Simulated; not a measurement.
# C4B2: results and run times by method

C4B2 has 6 atoms, and is taken here with a charge of +1 and with spin multiplicity 2. A run at the CCSD(T)/def2-TZVPP level (186 basis functions) finished in 7.8 min, on 4 threads of an Arm Neoverse V2, building on an earlier run. Every run below took under ten minutes.

Neighbour distances: C–C 1.24 to 1.29 Å, B–C 1.38 to 1.56 Å. Single points, computed with an electronic-structure code. Settings: unrestricted; no search from other starts; started from an earlier run. Hardware for each run: 4 threads of an Arm Neoverse V2.

| Method | Basis | Energy (hartree) | Correlation energy (hartree) | Wall time | Notes |
| --- | --- | --- | --- | --- | --- |
| PBE-D4 | def2-TZVP (186 functions) | −201.25034 | – | 3.2 s |  |
| r²SCAN-D4 | def2-TZVP (186 functions) | −201.39333 | – | 33 s |  |
| PBE0-D4 | def2-TZVP (186 functions) | −201.24153 | – | 6.0 s |  |
| CCSD(T) | def2-TZVPP (186 functions) | −201.02109 | −0.72573 | 7.8 min | 6 frozen orbitals |

No ratio to PBE-D4/def2-TZVP is drawn for r²SCAN-D4/def2-TZVP, PBE0-D4/def2-TZVP or CCSD(T)/def2-TZVPP, because of different settings or a start from an earlier run. ⟨S²⟩ of the unrestricted determinant reaches 1.90, against 0.75 for a pure spin state. The T1 diagnostic reaches 0.074, so coupled cluster is less dependable here than usual.

The CCSD(T)/def2-TZVPP run was launched with `dft run in.yaml --threads 4 --pin off --events-out ev --progress --plain --max-ram 3916MiB`.

Each time is the wall time of a single run on a host shared with other jobs, which makes it rough. The program was a development build of December 2026, and later builds may differ in speed. The results hold for the settings shown, and need not be converged.
